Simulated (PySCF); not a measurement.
# What KT2 and LC-ωPBE cost for C4H5NOSi

C4H5NOSi (SMILES N#C[SiH]1C=CCO1) has 12 atoms, and is taken here as neutral and with spin multiplicity 1. An NMR calculation at the LC-ωPBE/pcSseg-1 level (151 basis functions) finished in 25 s in PySCF, on 1 thread of an Arm Neoverse V1. Every run below took under a minute.

Neighbour distances include: Si–O 1.67 Å, Si–C 1.85 to 1.87 Å, C–O 1.41 Å, C–N 1.16 Å. NMR calculations, computed with PySCF 2.14.0 (with in-house routines). Settings: pcSseg-1 (151 functions); density fitting. Hardware for each run: 1 thread of an Arm Neoverse V1.
- KT2: 21 s; mean C shielding 67.8 ppm, mean H shielding 25.46 ppm, HOMO–LUMO gap 5.07 eV
- OPBE: 21 s; mean C shielding 67.1 ppm, mean H shielding 25.44 ppm, HOMO–LUMO gap 5.07 eV
- LC-ωPBE: 25 s; mean C shielding 61.2 ppm, mean H shielding 25.72 ppm, HOMO–LUMO gap 12.24 eV
- mPW1PW91: 12 s; mean C shielding 59.5 ppm, mean H shielding 25.65 ppm, HOMO–LUMO gap 7.26 eV
- ωB97X-D: 16 s; mean C shielding 60.2 ppm, mean H shielding 25.77 ppm, HOMO–LUMO gap 10.89 eV

With matching settings and hardware, ωB97X-D took about 0.76 times as long as KT2. A ratio under one can come from fewer iterations or a quieter host.

Each time is the wall time of a single run on a shared host, where other jobs can slow it. The results hold for the settings shown, and need not be converged.
